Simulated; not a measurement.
# Timings for Rb8Br8: PBEsol and HSE06

The system is a slab of composition Rb8Br8. A run at the HSE06 level (16 atoms, 4×4×1 k mesh) took 12 s, on one NVIDIA GB200 GPU and 8 threads of an Arm Neoverse V2.

Cell: 16 atoms, edges of 4.844, 4.844 and 36.975 Å, angles of 90°. Single point with forces, populations and analysis of states, run with an electronic-structure code. Settings: plane waves to 420 eV with PAW; a 4×4×1 k mesh; no spin polarisation. HSE06 took 12 s on one NVIDIA GB200 GPU and 8 threads of an Arm Neoverse V2. Result: gap 5.44 eV, largest force 0.064 eV/Å.

Starting cell: 16 atoms, edges of 4.844, 4.844 and 36.975 Å, angles of 90°. Its atoms' positions may differ from those above. Relaxation of the atoms, computed with an electronic-structure code. Further output: populations. Settings: plane waves to 420 eV with PAW; a 6×6×1 k mesh; no spin polarisation. PBEsol took 3.7 s on one NVIDIA GB200 GPU and 8 threads of an Arm Neoverse V2. Result: gap 4.20 eV.

The HSE06 run was launched with `dft run in.yaml --threads 8 --pin off --max-ram 118750MiB --runs-dir r --events-out ev --progress --plain --backend cuda --devices 0, --max-vram 170GiB`.

Each time is the wall time of a single run on a host shared with other jobs, which makes it rough. Other jobs may have used the GPU too. The times of the program are those of a development build of December 2026. Gaps lie between the cell's highest filled and lowest empty level on the k mesh. Results belong to these settings; their convergence is not shown here.
